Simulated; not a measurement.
# C3H10BPS at 2 levels of theory: results, times and hardware

C3H10BPS (SMILES CC1[BH-](P)[S+]1C) has 16 atoms, and is taken here as neutral and with spin multiplicity 1. A run at the r²SCAN-D4/def2-SVP level (142 basis functions) finished in 1.2 s, on 4 threads of an Intel Xeon 6975P-C (Granite Rapids). Every run below took under ten seconds.

Neighbour distances include: C–S 1.82 to 1.86 Å, B–S 2.04 Å, B–P 1.93 Å, C–C 1.51 Å. Single points, run with an electronic-structure code. Each one ran with 4 threads of an Intel Xeon 6975P-C (Granite Rapids).

| Method | Basis | Energy (hartree) | Wall time | Notes |
| --- | --- | --- | --- | --- |
| r²SCAN-D4 | def2-SVP (142 functions) | −884.24289 | 1.2 s | no search from other starts |
| HF | STO-3G (48 functions) | −872.51882 | 0.16 s |  |

No cost ratio is given, since the runs differ in settings.

The r²SCAN-D4/def2-SVP run was launched with `dft run input.yaml --threads 4 --pin off --max-ram 7830MiB --events-out events.jsonl --progress --plain --runs-dir runs`.

Each time is the wall time of a single run on a shared host, where other jobs can slow it. The times of the program are those of a development build of December 2026. Unless noted, its times include a search for a lower state from other starts. Results belong to these settings; their convergence is not shown here.
